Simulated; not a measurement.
# What LDA and CCSD(T) cost for C2H7NZn

C2H7NZn (SMILES NC[CH2][ZnH]) has 11 atoms, and is taken here as neutral and with spin multiplicity 1. A run at the CCSD(T)/def2-TZVPP level (255 basis functions) took 2.6 min, on 4 threads of a virtual AMD Turin.

Neighbour distances include: Zn–C 1.98 Å, C–N 1.48 Å, C–C 1.52 Å, Zn–H 1.55 Å. Single points, run with an electronic-structure code. Hardware for each run: 4 threads of a virtual AMD Turin.

| Method | Basis | Energy (hartree) | Correlation energy (hartree) | HOMO–LUMO gap (eV) | Dipole (D) | Wall time | Notes |
| --- | --- | --- | --- | --- | --- | --- | --- |
| LDA | def2-TZVPP (255 functions) | −1910.49551 | – | 4.79 | – | 1.9 s |  |
| revPBE-D4 | def2-TZVPP (255 functions) | −1914.46479 | – | 4.89 | – | 2.8 s |  |
| B97M-V | def2-TZVPP (255 functions) | −1914.23952 | – | 5.16 | – | 7.5 s |  |
| r²SCAN-D4 | def2-TZVPP (255 functions) | −1914.50765 | – | 5.45 | 2.80 | 5.5 s | also forces |
| BHLYP-D4 | def2-TZVPP (255 functions) | −1914.47887 | – | 8.31 | – | 4.1 s |  |
| HSE06-D4 | def2-TZVPP (255 functions) | −1914.18479 | – | 5.94 | – | 4.4 s |  |
| PBE0-D4 | def2-TZVPP (255 functions) | −1914.19513 | – | 6.69 | – | 4.4 s |  |
| PBE-QIDH | def2-TZVPP (255 functions) | −1913.92473 | – | – | – | 7.5 s | 12 frozen orbitals |
| MP2 | def2-QZVPP (481 functions) | −1913.29191 | −1.16382 | – | – | 21 s | 12 frozen orbitals |
| RPA@PBE | def2-TZVPP (255 functions) | −1913.61901 | −1.60696 | – | – | 5.5 s | 12 frozen orbitals |
| CCSD(T) | def2-TZVPP (255 functions) | −1913.19544 | −1.11488 | – | – | 2.6 min | 12 frozen orbitals |

With matching settings and hardware, PBE-QIDH/def2-TZVPP took about 3.9 times as long as LDA/def2-TZVPP, RPA@PBE/def2-TZVPP about 2.9 times and CCSD(T)/def2-TZVPP about 80 times. No ratio to LDA/def2-TZVPP is drawn for r²SCAN-D4/def2-TZVPP or MP2/def2-QZVPP, since the runs differ in settings.

Each time is the wall time of a single run on a host shared with other jobs, which makes it rough. The times of the program are those of a development build of December 2026. Unless noted, its times include a search for a lower state from other starts. The results hold for the settings shown, and need not be converged.
